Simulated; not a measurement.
# How long does r²SCAN take for C2H3F3Si?

C2H3F3Si (SMILES CC(F)=[Si](F)F) has 9 atoms, and is taken here as neutral and with spin multiplicity 1. A run at the r²SCAN-D4/def2-SVP level (103 basis functions) finished in 1.9 s, on 2 threads of an Arm Neoverse V2.

Neighbour distances include: Si–F 1.59 Å, Si–C 1.77 Å, C–F 1.38 Å, C–C 1.50 Å. Single points, run with an electronic-structure code. Hardware for each run: 2 threads of an Arm Neoverse V2.

| Method | Basis | Energy (hartree) | HOMO–LUMO gap (eV) | Wall time | Notes |
| --- | --- | --- | --- | --- | --- |
| r²SCAN-D4 | def2-SVP (103 functions) | −666.48251 | 2.87 | 1.9 s | no search from other starts |
| HF | STO-3G (37 functions) | −656.20058 | – | 0.16 s |  |

No ratio is drawn from the two times, since the runs differ in settings.

The r²SCAN-D4/def2-SVP run was launched with `dft run input.yaml --threads 2 --pin off --max-ram 5220MiB --events-out events.jsonl --progress --plain --runs-dir runs`.

Each time is the wall time of a single run on a shared host, where other jobs can slow it. The times of the program are those of a development build of December 2026. Unless noted, its times include a search for a lower state from other starts. Results belong to these settings; their convergence is not shown here.
